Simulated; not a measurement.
# How long does PBE0-DH take for C2H7BN?

C2H7BN (SMILES B[N]CC) has 11 atoms, and is taken here as neutral and with spin multiplicity 4, which need not be its ground state. A run at the PBE0-DH/def2-SVPD level (136 basis functions) took 2.3 s, on 4 threads of an Intel Xeon Platinum 8488C (Sapphire Rapids). Every run below took under ten seconds.

Neighbour distances include: C–N 1.39 Å, B–N 1.33 Å, C–C 1.52 Å, C–H 1.09 to 1.10 Å. Single points, run with an electronic-structure code. Settings: unrestricted. Each run used 4 threads of an Intel Xeon Platinum 8488C (Sapphire Rapids).
- CAM-B3LYP (def2-SVP, 91 functions; also forces): 4.1 s; energy −159.56848 hartree, dipole 5.30 D
- PBE0-DH (def2-SVPD, 136 functions; 4 frozen orbitals): 2.3 s; energy −159.46933 hartree

No ratio is drawn from the two times, since the runs differ in settings.

The PBE0-DH/def2-SVPD run was launched with `dft run in.yaml --threads 4 --pin off --events-out ev --progress --plain --max-ram 10444MiB`.

Times are wall-clock times, each measured once on a shared host, where other jobs can slow it. The times of the program are those of a development build of December 2026. Unless noted, its times include a search for a lower state from other starts. The results hold for the settings shown, and need not be converged.
